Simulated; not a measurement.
# Li8Nb7WO24: results and run times by method

The system is a supercell of composition Li8Nb7WO24 with a charge of +1 per cell. A run at the HSE06 level (40 atoms, 1×1×1 shifted k mesh) finished in 16 s, on 8 threads of an AMD EPYC 9R45 (Zen 5), building on an earlier run. Every run below took under a minute.

Cell: 40 atoms, edges of 5.550, 11.101 and 11.101 Å, angles of 55.7°, 10.90 Å³ per atom. Single points with forces, run with an electronic-structure code. Settings: a 1×1×1 shifted k mesh; no spin polarisation. Each one ran with 8 threads of an AMD EPYC 9R45 (Zen 5).

| Method | Basis | Gap (eV) | Largest force (eV/Å) | Wall time | Notes |
| --- | --- | --- | --- | --- | --- |
| PBE | PAW (an earlier set), 550 eV | 3.51 | 0.021 | 2.4 s |  |
| r²SCAN | PAW (an earlier set), 500 eV | 3.88 | 0.397 | 3.5 s |  |
| HSE06 | PAW (an earlier set), 420 eV | 4.95 | 0.726 | 16 s | started from an earlier run; also populations and analysis of states |

No ratio to PBE is drawn for r²SCAN or HSE06, since the runs differ in settings.

The HSE06 run was launched with `dft run input.yaml --threads 8 --pin off --max-ram 18841MiB --backend cpu --events-out ev --progress --plain --runs-dir out`.

Each time is the wall time of a single run on a host shared with other jobs, which makes it rough. The program was a development build of December 2026, and later builds may differ in speed. Gaps lie between the cell's highest filled and lowest empty level on the k mesh. The 1×1×1 mesh is coarse, and a denser one would cost more. The results hold for the settings shown, and need not be converged.
